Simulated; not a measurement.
Timings for CH3BFInO: HF and r²SCAN

CH3BFInO has 8 atoms, and is taken here as neutral and with spin multiplicity 1. A run at the r²SCAN-D4/def2-SVP level (97 basis functions) took 1.9 s, on 2 threads of an Arm Neoverse V1. Every run below took under ten seconds.

Neighbour distances include: In–F 2.09 Å, C–O 1.47 Å, B–O 1.32 Å, B–C 1.51 Å. No bond of normal length joins CH3BO and InF, which come within 2.47 Å. Single points, run with an electronic-structure code. Each one ran with 2 threads of an Arm Neoverse V1.

Method     Basis                    Energy (hartree)  Wall time  Notes
r²SCAN-D4  def2-SVP (97 functions)  −429.76111        1.9 s      no search from other starts; core potential
HF         STO-3G (50 functions)    −5918.22174       0.44 s

No ratio is drawn from the two times, since the runs differ in settings.

The r²SCAN-D4/def2-SVP run was launched with:
    dft run input.yaml --threads 2 --pin off --max-ram 4350MiB --events-out events.jsonl --progress --plain --runs-dir runs

Times are wall-clock times, each measured once on a host shared with other jobs, which makes it rough. The times of the program are those of a development build of December 2026. Unless noted, its times include a search for a lower state from other starts. Results belong to these settings; their convergence is not shown here.
